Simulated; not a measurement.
# How long does CCSD(T) take for C3H5AlO4?

C3H5AlO4 has 13 atoms, and is taken here as neutral and with spin multiplicity 1. A run at the CCSD(T)/def2-SVP level (141 basis functions) needed 63 s, on 2 threads of an Arm Neoverse V1. Every run below took under five minutes.

Neighbour distances include: Al–O 1.69 to 1.92 Å, Al–C 2.24 Å, C–O 1.26 to 1.34 Å, C–C 1.34 Å. Single points, run with an electronic-structure code. Hardware for each run: 2 threads of an Arm Neoverse V1.
- MP2 (def2-TZVPP, 329 functions; 12 frozen orbitals): 17 s; energy −659.73838 hartree, correlation energy −1.47822 hartree
- CCSD(T) (def2-SVP, 141 functions; 12 frozen orbitals): 63 s; energy −658.91411 hartree, correlation energy −1.24961 hartree

No cost ratio is given, since the runs differ in settings.

Another geometry was used too. Neighbour distances include: Al–O 1.63 to 1.93 Å, Al–C 2.21 Å, C–O 1.25 to 1.34 Å, C–C 1.32 Å. Single point, computed with an electronic-structure code. Settings: def2-SVP (141 functions); no search from other starts. r²SCAN-D4 took 3.6 s on 2 threads of an Arm Neoverse V1. Result: energy −660.18242 hartree, HOMO–LUMO gap 4.31 eV.

The CCSD(T)/def2-SVP run was launched with `dft run input.yaml --threads 2 --pin off --max-ram 6090MiB --events-out events.jsonl --progress --plain --runs-dir runs`.

Each time is the wall time of a single run on a shared host, where other jobs can slow it. The times of the program are those of a development build of December 2026. Unless noted, its times include a search for a lower state from other starts. Results belong to these settings; their convergence is not shown here.
